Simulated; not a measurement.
Timings for CH6FGeN: r²SCAN and PBE0

CH6FGeN (SMILES [CH3][GeH]([NH2])[F]) has 10 atoms, and is taken here as neutral and with spin multiplicity 3, which need not be its ground state. A run at the PBE0/def2-TZVPD level (222 basis functions) finished in 12 s, on 2 threads of an Arm Neoverse V2. Every run below took under a minute.

Neighbour distances include: Ge–F 1.76 Å, Ge–N 1.81 Å, Ge–C 1.93 Å, Ge–H 1.53 Å. Single point, computed with an electronic-structure code. Settings: def2-TZVPD (222 functions); unrestricted. PBE0 took 12 s on 2 threads of an Arm Neoverse V2. Result: energy −2272.76898 hartree.

Another geometry was used too. Neighbour distances include: Ge–F 1.75 Å, Ge–N 1.81 Å, Ge–C 1.98 Å, Ge–H 1.51 Å. Single point, run with an electronic-structure code. Settings: def2-SVP (104 functions); unrestricted; no search from other starts. r²SCAN-D4 took 3.9 s on 2 threads of an Arm Neoverse V2. Result: energy −2272.63028 hartree.

The PBE0/def2-TZVPD run was launched with:
    dft run input.yaml --threads 2 --pin off --max-ram 4350MiB --events-out events.jsonl --progress --plain --runs-dir runs

Times are wall-clock times, each measured once on a shared host, where other jobs can slow it. The program was a development build of December 2026, and later builds may differ in speed. Unless noted, its times include a search for a lower state from other starts. The results hold for the settings shown, and need not be converged.
